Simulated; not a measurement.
# What r²SCAN and CCSD(T) cost for C5H9BO

C5H9BO (SMILES BC1(C=O)CCC1) has 16 atoms, and is taken here as neutral and with spin multiplicity 1. A run at the CCSD(T)/def2-SVP level (143 basis functions) finished in 63 s, on 2 threads of an Arm Neoverse V2. Every run below took under five minutes.

Neighbour distances include: C–O 1.21 Å, C–C 1.50 to 1.62 Å, B–C 1.54 Å, C–H 1.10 to 1.12 Å. Single points, computed with an electronic-structure code. Hardware for each run: 2 threads of an Arm Neoverse V2.
- MP2 (def2-TZVPP, 343 functions; 7 frozen orbitals): 19 s; energy −295.33933 hartree, correlation energy −1.16571 hartree
- CCSD(T) (def2-SVP, 143 functions; 7 frozen orbitals): 63 s; energy −294.89637 hartree, correlation energy −1.05133 hartree

No ratio is drawn from the two times, since the runs differ in settings.

Another geometry was used too. Neighbour distances include: C–O 1.20 Å, C–C 1.50 to 1.56 Å, B–C 1.57 Å, C–H 1.09 to 1.11 Å. Single point, computed with an electronic-structure code. Settings: def2-SVP (143 functions); no search from other starts. r²SCAN-D4 took 3.9 s on 2 threads of an Arm Neoverse V2. Result: energy −295.55598 hartree, HOMO–LUMO gap 3.40 eV.

The CCSD(T)/def2-SVP run was launched with `dft run input.yaml --threads 2 --pin off --max-ram 5220MiB --events-out events.jsonl --progress --plain --runs-dir runs`.

Times are wall-clock times, each measured once on a host shared with other jobs, which makes it rough. The program was a development build of December 2026, and later builds may differ in speed. Unless noted, its times include a search for a lower state from other starts. Results belong to these settings; their convergence is not shown here.
